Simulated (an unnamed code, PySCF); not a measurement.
The cost of calculations on C5H7ClO2

C5H7ClO2 (SMILES O=C1COC(CCl)C1) has 15 atoms, and is taken here as neutral and with spin multiplicity 1. An NMR calculation at the PBE0/ANO-RCC-VDZP level (151 basis functions) finished in 41 s in PySCF, on 1 thread of an Arm Neoverse V1.

Neighbour distances: C–Cl 1.79 Å, C–O 1.20 to 1.42 Å, C–C 1.52 to 1.53 Å, C–H 1.09 to 1.10 Å. NMR calculations, run with PySCF 2.14.0 (with in-house routines). Settings: density fitting. Each run used 1 thread of an Arm Neoverse V1.

Method     Basis                         Mean C shielding (ppm)  Mean H shielding (ppm)  HOMO–LUMO gap (eV)  Wall time  Notes
KT2        ANO-RCC-VDZP (151 functions)  98.4                    27.88                   4.05                1.8 min
BHandHLYP  pcSseg-1 (178 functions)      92.4                    28.24                   9.32                32 s       also field gradients and fields on a grid
PBE0       ANO-RCC-VDZP (151 functions)  96.6                    28.05                   6.53                41 s       also field gradients

No ratio to KT2/ANO-RCC-VDZP is drawn for BHandHLYP/pcSseg-1 or PBE0/ANO-RCC-VDZP, since the runs differ in settings.

Another geometry was used too. Neighbour distances: C–Cl 1.78 Å, C–O 1.20 to 1.42 Å, C–C 1.51 to 1.53 Å, C–H 1.09 to 1.10 Å. Single point, run with the unnamed code. Settings: def2-SVP (151 functions); no search from other starts. r²SCAN-D4 result: energy −804.75843 hartree.

The r²SCAN-D4/def2-SVP run was launched with:
    dft run input.yaml --threads 4 --pin off --max-ram 7830MiB --events-out events.jsonl --progress --plain --runs-dir runs

Each time is the wall time of a single run on a host shared with other jobs, which makes it rough. The results hold for the settings shown, and need not be converged.
